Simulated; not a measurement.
# What r²SCAN and CCSD(T) cost for C2H7B3FN3

C2H7B3FN3 (SMILES C=CB1NBNB(F)N1) has 16 atoms, and is taken here as neutral and with spin multiplicity 1. A run at the CCSD(T)/def2-SVP level (161 basis functions) needed 2.1 min, on 2 threads of an Arm Neoverse V1. Every run below took under five minutes.

Neighbour distances include: B–F 1.35 Å, C–C 1.34 Å, B–N 1.42 to 1.44 Å, B–C 1.57 Å. Single points, computed with an electronic-structure code. Each run used 2 threads of an Arm Neoverse V1.
- PBE0 (def2-SVPD, 239 functions; also forces): 16 s; energy −418.62515 hartree, HOMO–LUMO gap 6.67 eV, dipole 1.40 D
- MP2 (def2-TZVPP, 377 functions; 9 frozen orbitals): 27 s; energy −418.60397 hartree, correlation energy −1.45607 hartree
- CCSD(T) (def2-SVP, 161 functions; 9 frozen orbitals): 2.1 min; energy −417.94096 hartree, correlation energy −1.27007 hartree

No ratio to PBE0/def2-SVPD is drawn for MP2/def2-TZVPP or CCSD(T)/def2-SVP, since the runs differ in settings.

Another geometry was used too. Neighbour distances include: B–F 1.35 Å, C–C 1.33 Å, B–N 1.41 to 1.42 Å, B–C 1.57 Å. Single point, run with an electronic-structure code. Settings: def2-SVP (161 functions); no search from other starts. r²SCAN-D4 took 4.5 s on 2 threads of an Arm Neoverse V1. Result: energy −418.84742 hartree, HOMO–LUMO gap 5.14 eV.

The CCSD(T)/def2-SVP run was launched with `dft run input.yaml --threads 2 --pin off --max-ram 5220MiB --events-out events.jsonl --progress --plain --runs-dir runs`.

Each time is the wall time of a single run on a shared host, where other jobs can slow it. The times of the program are those of a development build of December 2026. Unless noted, its times include a search for a lower state from other starts. Results belong to these settings; their convergence is not shown here.
